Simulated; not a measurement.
# How long does CCSD(T) take for C5H5NO2?

C5H5NO2 (SMILES N#CC1CC(C=O)O1) has 13 atoms, and is taken here as neutral and with spin multiplicity 1. A run at the CCSD(T)/def2-SVP level (137 basis functions) finished in 18 s, on 2 threads of an Intel Xeon 6975P-C (Granite Rapids). Every run below took under a minute.

Neighbour distances: C–O 1.20 to 1.45 Å, C–N 1.16 Å, C–C 1.47 to 1.55 Å, C–H 1.10 to 1.12 Å. Single points, run with an electronic-structure code. Hardware for each run: 2 threads of an Intel Xeon 6975P-C (Granite Rapids).
- MP2 (def2-TZVPP, 318 functions; 8 frozen orbitals): 8.7 s; energy −397.94897 hartree, correlation energy −1.43582 hartree
- CCSD(T) (def2-SVP, 137 functions; 8 frozen orbitals): 18 s; energy −397.30250 hartree, correlation energy −1.25204 hartree

No ratio is drawn from the two times, since the runs differ in settings.

Another geometry was used too. Neighbour distances: C–O 1.20 to 1.43 Å, C–N 1.14 Å, C–C 1.45 to 1.54 Å, C–H 1.09 to 1.11 Å. Single point, computed with an electronic-structure code. Settings: def2-SVP (137 functions); no search from other starts. r²SCAN-D4 took 1.6 s on 2 threads of an Intel Xeon 6975P-C (Granite Rapids). Result: energy −398.13733 hartree, HOMO–LUMO gap 4.13 eV.

The CCSD(T)/def2-SVP run was launched with `dft run input.yaml --threads 2 --pin off --max-ram 5220MiB --events-out events.jsonl --progress --plain --runs-dir runs`.

Times are wall-clock times, each measured once on a shared host, where other jobs can slow it. The program was a development build of December 2026, and later builds may differ in speed. Unless noted, its times include a search for a lower state from other starts. Results belong to these settings; their convergence is not shown here.
